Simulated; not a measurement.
# The cost of calculations on Li3F3

Li3F3 has 6 atoms, and is taken here with a charge of −1 and with spin multiplicity 2. A run at the PBE0-D4/def2-TZVPD level (171 basis functions) finished in 3.1 s, on 4 threads of an Arm Neoverse V2, building on an earlier run.

Neighbour distances: Li–F 1.71 Å, Li–Li 2.85 Å. Single points, computed with an electronic-structure code. Settings: def2-TZVPD (171 functions); unrestricted; no search from other starts; started from an earlier run. Hardware for each run: 4 threads of an Arm Neoverse V2.

| Method | Energy (hartree) | Wall time |
| --- | --- | --- |
| PBE-D4 | −322.22776 | 2.2 s |
| r²SCAN-D4 | −322.43623 | 4.6 s |
| PBE0-D4 | −322.23011 | 3.1 s |

No ratio to PBE-D4 is drawn for r²SCAN-D4 or PBE0-D4, because of a start from an earlier run. The highest filled level lies above zero in at least one run, where the extra charge is then held only by the finite basis.

The PBE0-D4 run was launched with `dft run in.yaml --threads 4 --pin off --events-out ev --progress --plain --max-ram 3916MiB`.

Times are wall-clock times, each measured once on a shared host, where other jobs can slow it. The program was a development build of December 2026, and later builds may differ in speed. Results belong to these settings; their convergence is not shown here.
